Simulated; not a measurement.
# How long does r²SCAN take for SiN2HBr?

SiN2HBr (SMILES [N-]=[N+]=[SiH]Br) has 5 atoms, and is taken here as neutral and with spin multiplicity 1. A run at the r²SCAN-D4/def2-SVP level (83 basis functions) finished in 1.2 s, on 1 thread of an Intel Xeon 6975P-C (Granite Rapids). Every run below took under ten seconds.

Neighbour distances: Si–Br 2.24 Å, Si–N 1.73 Å, N–N 1.13 Å, Si–H 1.45 Å. Single points, run with an electronic-structure code. Hardware for each run: 1 thread of an Intel Xeon 6975P-C (Granite Rapids).
- r²SCAN-D4 (def2-SVP, 83 functions; no search from other starts): 1.2 s; energy −2973.16650 hartree, HOMO–LUMO gap 1.96 eV
- HF (STO-3G, 38 functions): 0.18 s; energy −2938.30487 hartree

No ratio is drawn from the two times, since the runs differ in settings.

The r²SCAN-D4/def2-SVP run was launched with `dft run input.yaml --threads 1 --pin off --max-ram 2610MiB --events-out events.jsonl --progress --plain --runs-dir runs`.

Each time is the wall time of a single run on a host shared with other jobs, which makes it rough. The program was a development build of December 2026, and later builds may differ in speed. Unless noted, its times include a search for a lower state from other starts. Results belong to these settings; their convergence is not shown here.
